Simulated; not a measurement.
# Timings for C2H4SnZn: HF and r²SCAN

C2H4SnZn has 8 atoms, and is taken here as neutral and with spin multiplicity 3, which need not be its ground state. A run at the r²SCAN-D4/def2-SVP level (105 basis functions) finished in 5.1 s, on 2 threads of an Arm Neoverse V1.

Neighbour distances: Zn–Sn 2.50 Å, Sn–C 2.16 Å, C–C 1.48 Å, C–H 1.09 Å. Single points, computed with an electronic-structure code. Settings: unrestricted. Each one ran with 2 threads of an Arm Neoverse V1.

| Method | Basis | Energy (hartree) | Wall time | Notes |
| --- | --- | --- | --- | --- |
| r²SCAN-D4 | def2-SVP (105 functions) | −2071.92832 | 5.1 s | no search from other starts; core potential |
| HF | STO-3G (59 functions) | −7797.83554 | 59 s |  |

No ratio is drawn from the two times, since the runs differ in settings. ⟨S²⟩ of the unrestricted determinant reaches 3.70, against 2.00 for a pure spin state.

The r²SCAN-D4/def2-SVP run was launched with `dft run input.yaml --threads 2 --pin off --max-ram 4350MiB --events-out events.jsonl --progress --plain --runs-dir runs`.

Times are wall-clock times, each measured once on a host shared with other jobs, which makes it rough. The times of the program are those of a development build of December 2026. Unless noted, its times include a search for a lower state from other starts. Results belong to these settings; their convergence is not shown here.
